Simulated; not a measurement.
# The cost of calculations on BeZn3Se4

The system is a crystal of composition BeZn3Se4. A run at the r²SCAN level (8 atoms, 12×12×2 k mesh) finished in 20 s, on 4 threads of an Intel Xeon 6975P-C (Granite Rapids), building on an earlier run.

Cell: 8 atoms, space group P3m1, edges of 3.949, 3.949 and 13.038 Å, angles of 90°, 90° and 120°, 22.01 Å³ per atom. Single points, run with an electronic-structure code. Settings: no spin polarisation. Each one ran with 4 threads of an Intel Xeon 6975P-C (Granite Rapids).
- PBE (plane waves to 420 eV with PAW; 6×6×2 mesh; also forces and stress): 2.1 s; gap 1.59 eV, pressure 0.0 GPa, largest force 0.007 eV/Å
- r²SCAN (plane waves to 500 eV with PAW; 12×12×2 mesh; started from an earlier run; also bands on a path): 20 s; gap 2.17 eV

No cost ratio is given, since the runs differ in settings.

The r²SCAN run was launched with `dft run input.yaml --threads 4 --pin off --max-ram 8192MiB --backend cpu --events-out ev --progress --plain --runs-dir out`.

Each time is the wall time of a single run on a shared host, where other jobs can slow it. The program was a development build of December 2026, and later builds may differ in speed. Gaps are read on the k mesh, which can miss the band edges. The results hold for the settings shown, and need not be converged.
